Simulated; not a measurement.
# Timings for B2SiNH5O: B97M-V, B97 and more

B2SiNH5O has 10 atoms, and is taken here with a charge of −1 and with spin multiplicity 2. A run at the B97/aug-cc-pVTZ level (349 basis functions) finished in 8.2 min, on 2 threads of an Arm Neoverse V2.

Neighbour distances include: Si–O 1.65 Å, B–Si 2.01 Å, B–N 1.43 Å, Si–H 1.49 Å. Single points, computed with an electronic-structure code. Hardware for each run: 2 threads of an Arm Neoverse V2.
- B97M-V (pcseg-2, 224 functions; restricted open-shell; also forces): 2.8 min; energy −472.20279 hartree
- B97 (aug-cc-pVTZ, 349 functions; unrestricted; density fitting; also forces): 8.2 min; energy −472.21096 hartree
- CAM-B3LYP (aug-cc-pVTZ, 349 functions; restricted open-shell): 5.7 min; energy −472.22104 hartree

No ratio to B97M-V/pcseg-2 is drawn for B97/aug-cc-pVTZ or CAM-B3LYP/aug-cc-pVTZ, since the runs differ in settings.

The B97/aug-cc-pVTZ run was launched with `dft run in.yaml --threads 2 --pin off --events-out ev --progress --plain --max-ram 4352MiB`.

Times are wall-clock times, each measured once on a host shared with other jobs, which makes it rough. The program was a development build of December 2026, and later builds may differ in speed. Unless noted, its times include a search for a lower state from other starts. Results belong to these settings; their convergence is not shown here.
